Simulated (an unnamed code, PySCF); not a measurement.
# The cost of calculations on C4H4F4S

C4H4F4S (SMILES FC1SCC1C(F)(F)F) has 13 atoms, and is taken here as neutral and with spin multiplicity 1. A run at the CCSD(T)/def2-SVP level (150 basis functions) took 60 s in the unnamed code, on 4 threads of an Arm Neoverse V2.

Neighbour distances: C–S 1.85 Å, C–F 1.34 to 1.36 Å, C–C 1.51 to 1.54 Å, C–H 1.10 Å. Single points, run with the unnamed code. Each one ran with 4 threads of an Arm Neoverse V2.

| Method | Basis | Energy (hartree) | Correlation energy (hartree) | HOMO–LUMO gap (eV) | Dipole (D) | Wall time | Notes |
| --- | --- | --- | --- | --- | --- | --- | --- |
| PBE0 | def2-SVPD (231 functions) | −951.19529 | – | 6.56 | 1.49 | 8.4 s | also forces |
| MP2 | def2-TZVPP (346 functions) | −951.13243 | −1.81180 | – | – | 12 s | 13 frozen orbitals |
| CCSD(T) | def2-SVP (150 functions) | −949.99172 | −1.48415 | – | – | 60 s | 13 frozen orbitals |

No ratio to PBE0/def2-SVPD is drawn for MP2/def2-TZVPP or CCSD(T)/def2-SVP, since the runs differ in settings.

Another geometry was used too. Neighbour distances: C–S 1.84 Å, C–F 1.34 to 1.35 Å, C–C 1.52 to 1.53 Å, C–H 1.09 Å. TDDFT calculations with polarisability, computed with PySCF 2.14.0 (with in-house routines). Settings: density fitting.

| Method | Basis | Lowest singlet excitation (eV) | HOMO–LUMO gap (eV) | Notes |
| --- | --- | --- | --- | --- |
| BLYP | ANO-RCC-VDZP (150 functions) | 4.47 | 4.29 | 1 singlet and 5 triplets |
| PBE0 | def2-SVPD (231 functions) | 4.79 | 6.58 | 6 singlets and 2 triplets |

Neighbour distances: C–S 1.84 Å, C–F 1.34 to 1.35 Å, C–C 1.52 to 1.53 Å, C–H 1.09 Å. Single point, run with the unnamed code. Settings: def2-SVP (150 functions); no search from other starts. r²SCAN-D4 took 2.6 s on 4 threads of an Arm Neoverse V2. Result: energy −951.56050 hartree.

The CCSD(T)/def2-SVP run was launched with `dft run input.yaml --threads 4 --pin off --max-ram 7830MiB --events-out events.jsonl --progress --plain --runs-dir runs`.

Each time is the wall time of a single run on a host shared with other jobs, which makes it rough. The times of the unnamed code are those of a development build of December 2026. Unless noted, its times include a search for a lower state from other starts. Results belong to these settings; their convergence is not shown here.
